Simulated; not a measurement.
# What PBE and MP2 cost for Be4O3

Be4O3 has 7 atoms, and is taken here as neutral and with spin multiplicity 1. A run at the MP2/def2-TZVP level (169 basis functions) needed 1.8 s, on 4 threads of an Arm Neoverse V2, building on an earlier run. Every run below took under ten seconds.

Neighbour distances: Be–O 1.41 to 1.43 Å. Single points, run with an electronic-structure code. Settings: def2-TZVP (169 functions); no search from other starts; started from an earlier run. Each one ran with 4 threads of an Arm Neoverse V2.
- PBE-D4 (also forces): 1.2 s; energy −284.64387 hartree
- r²SCAN-D4: 2.5 s; energy −284.84771 hartree
- HSE06-D4: 1.5 s; energy −284.62438 hartree
- PBE0-D4: 1.8 s; energy −284.63234 hartree, HOMO–LUMO gap 0.36 eV
- ωB97M-V: 4.1 s; energy −284.86570 hartree, HOMO–LUMO gap 1.46 eV
- MP2 (3 frozen orbitals): 1.8 s; energy −284.56783 hartree, correlation energy −1.14528 hartree

No ratio to PBE-D4 is drawn for the higher levels, since the runs differ in settings.

The MP2 run was launched with `dft run in.yaml --threads 4 --pin off --events-out ev --progress --plain --max-ram 4787MiB`.

Each time is the wall time of a single run on a host shared with other jobs, which makes it rough. The program was a development build of December 2026, and later builds may differ in speed. The results hold for the settings shown, and need not be converged.
